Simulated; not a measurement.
Timings for CH9FOSi: PBE, CCSD(T) and more

CH9FOSi has 13 atoms, and is taken here as neutral and with spin multiplicity 1. A run at the CCSD(T)/def2-TZVPP level (261 basis functions) needed 2.2 min, on 8 threads of an Arm Neoverse N1. Every run below took under five minutes.

Neighbour distances include: Si–F 1.62 Å, Si–C 1.85 Å, Si–H 1.48 Å, O–H 0.96 Å. No bond of normal length joins CH5FSi, H2 and H2O, which come within 2.03 Å. The geometry need not be a minimum. Single points, computed with an electronic-structure code. Each run used 8 threads of an Arm Neoverse N1.

Method     Basis                       Energy (hartree)  Correlation energy (hartree)  HOMO–LUMO gap (eV)  Wall time  Notes
LDA        def2-TZVPP (261 functions)  −505.43657        –                             –                   1.1 s
PBE-D4     def2-TZVPP (261 functions)  −507.83803        –                             –                   1.6 s
B97M-V     def2-TZVPP (261 functions)  −508.09889        –                             –                   7.5 s
r²SCAN-D4  def2-TZVPP (261 functions)  −508.09988        –                             –                   3.3 s
HF         STO-3G (33 functions)       −500.06980        –                             –                   0.15 s
B3LYP-D4   def2-TZVPP (261 functions)  −508.28244        –                             –                   2.2 s
PBE0-D4    def2-TZVPP (261 functions)  −507.88042        –                             9.18                2.4 s
ωB97M-V    def2-TZVPP (261 functions)  −508.11596        –                             –                   7.0 s
PBE-QIDH   def2-TZVPP (261 functions)  −507.77086        –                             –                   4.3 s      8 frozen orbitals
MP2        def2-QZVPP (511 functions)  −507.44164        −0.92374                      –                   17 s       8 frozen orbitals
RPA@PBE    def2-TZVPP (261 functions)  −507.86220        −1.41463                      –                   5.5 s      8 frozen orbitals
CCSD(T)    def2-TZVPP (261 functions)  −507.42316        −0.92586                      –                   2.2 min    8 frozen orbitals

On like hardware and at like settings, PBE-QIDH/def2-TZVPP took about 2.6 times as long as PBE-D4/def2-TZVPP, RPA@PBE/def2-TZVPP about 3.3 times and CCSD(T)/def2-TZVPP about 81 times. No ratio to PBE-D4/def2-TZVPP is drawn for MP2/def2-QZVPP, since the runs differ in settings.

The CCSD(T)/def2-TZVPP run was launched with:
    dft run in.yaml --threads 8 --pin off --events-out ev --progress --plain --max-ram 19148MiB

Times are wall-clock times, each measured once on a shared host, where other jobs can slow it. The times of the program are those of a development build of December 2026. Unless noted, its times include a search for a lower state from other starts. Results belong to these settings; their convergence is not shown here.
